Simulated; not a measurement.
# Nb3Te5: results and run times by method

Nb3Te5 has 8 atoms, and is taken here with a charge of −1 and with spin multiplicity 3, which need not be its ground state. A run at the PBE0-D4/def2-SVP level (223 basis functions) finished in 81 s, on 4 threads of an Intel Xeon at 2.5 GHz. Every run below took under five minutes.

Neighbour distances: Te–Te 2.82 to 2.85 Å, Nb–Te 2.70 to 3.14 Å, Nb–Nb 2.41 to 2.69 Å. Single points, run with an electronic-structure code. Settings: def2-SVP (223 functions); unrestricted; no search from other starts; core potential. Each run used 4 threads of an Intel Xeon at 2.5 GHz.

| Method | Energy (hartree) | Wall time | Notes |
| --- | --- | --- | --- |
| PBE-D4 | −1511.46213 | 27 s | started from an earlier run |
| r²SCAN-D4 | −1511.99957 | 97 s | started from an earlier run |
| PBE0-D4 | −1511.40538 | 81 s |  |

No ratio to PBE-D4 is drawn for r²SCAN-D4 or PBE0-D4, because of different settings or a start from an earlier run.

The PBE0-D4 run was launched with `dft run in.yaml --threads 4 --pin off --events-out ev --progress --plain --max-ram 6963MiB`.

Times are wall-clock times, each measured once on a host shared with other jobs, which makes it rough. The times of the program are those of a development build of December 2026. Results belong to these settings; their convergence is not shown here.
